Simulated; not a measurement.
# The cost of calculations on CsAuF4

CsAuF4 has 6 atoms, and is taken here as neutral and with spin multiplicity 1. A geometry optimisation at the B3LYP-D4/def2-TZVPP level (216 basis functions) took 23 s, on 4 threads of an Arm Neoverse V1. Every run below took under a minute.

Neighbour distances at the start: Cs–Au 3.81 Å, Au–F 1.92 to 2.00 Å, Cs–F 2.73 Å. Geometry optimisations, computed with an electronic-structure code. Settings: core potential.

| Method | Basis | Energy (hartree) | Dipole (D) | Wall time | Hardware |
| --- | --- | --- | --- | --- | --- |
| PBE-D4 | def2-SVP (112 functions) | −554.69121 | 12.97 | 5.1 s | 4 threads, Arm Neoverse V2 |
| r²SCAN-D4 | def2-TZVPP (216 functions) | −555.44590 | 13.55 | 30 s | 4 threads, Arm Neoverse V1 |
| HF | def2-SVP (112 functions) | −552.08367 | 14.61 | 6.0 s | 4 threads, Arm Neoverse V2 |
| B3LYP-D4 | def2-TZVPP (216 functions) | −555.58193 | 13.73 | 23 s | 4 threads, Arm Neoverse V1 |
| PBE0-D4 | def2-TZVPP (216 functions) | −555.13274 | 13.60 | 25 s | 4 threads, Arm Neoverse V2 |

No ratio to PBE-D4/def2-SVP is drawn for r²SCAN-D4/def2-TZVPP, B3LYP-D4/def2-TZVPP or PBE0-D4/def2-TZVPP, since the runs differ in hardware or settings.

The B3LYP-D4/def2-TZVPP run was launched with `dft run input.yaml --threads 4 --pin off --max-ram 10240MiB --backend cpu --events-out ev --progress --plain --runs-dir out`.

Times are wall-clock times, each measured once on a host shared with other jobs, which makes it rough. The times of the program are those of a development build of December 2026. Unless noted, its times include a search for a lower state from other starts. The results hold for the settings shown, and need not be converged.
